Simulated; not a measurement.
# What PBE and CCSD(T) cost for SeS4

SeS4 has 5 atoms, and is taken here with a charge of +1 and with spin multiplicity 2. A run at the CCSD(T)/def2-SVP level (104 basis functions) needed 17 s, on 4 threads of an Arm Neoverse V1, building on an earlier run. Every run below took under a minute.

Neighbour distances: Se–S 2.22 to 2.65 Å, S–S 1.91 to 2.16 Å. Single points, run with an electronic-structure code. Settings: unrestricted; no search from other starts. Each run used 4 threads of an Arm Neoverse V1.

| Method | Basis | Energy (hartree) | Correlation energy (hartree) | Wall time | Notes |
| --- | --- | --- | --- | --- | --- |
| PBE-D4 | def2-TZVP (196 functions) | −3993.07074 | – | 3.7 s | started from an earlier run; also forces |
| r²SCAN-D4 | def2-TZVP (196 functions) | −3993.95912 | – | 9.5 s | started from an earlier run |
| HF | STO-3G (54 functions) | −3946.03499 | – | 0.65 s |  |
| BHLYP-D4 | def2-TZVP (196 functions) | −3994.03607 | – | 11 s | started from an earlier run |
| PBE0-D4 | def2-TZVP (196 functions) | −3993.23834 | – | 8.5 s | started from an earlier run |
| ωB97M-V | def2-TZVP (196 functions) | −3993.84297 | – | 50 s | started from an earlier run |
| PBE-QIDH | def2-TZVP (196 functions) | −3992.54365 | – | 14 s | 29 frozen orbitals; started from an earlier run |
| MP2 | def2-TZVP (196 functions) | −3990.60827 | −0.91299 | 7.0 s | 29 frozen orbitals; started from an earlier run |
| CCSD(T) | def2-SVP (104 functions) | −3989.62920 | −0.80999 | 17 s | 29 frozen orbitals; started from an earlier run |

No ratio to PBE-D4/def2-TZVP is drawn for the higher levels, since the runs differ in settings. ⟨S²⟩ of the unrestricted determinant reaches 1.34, against 0.75 for a pure spin state.

The CCSD(T)/def2-SVP run was launched with `dft run in.yaml --threads 4 --pin off --events-out ev --progress --plain --max-ram 4787MiB`.

Each time is the wall time of a single run on a shared host, where other jobs can slow it. The program was a development build of December 2026, and later builds may differ in speed. Results belong to these settings; their convergence is not shown here.
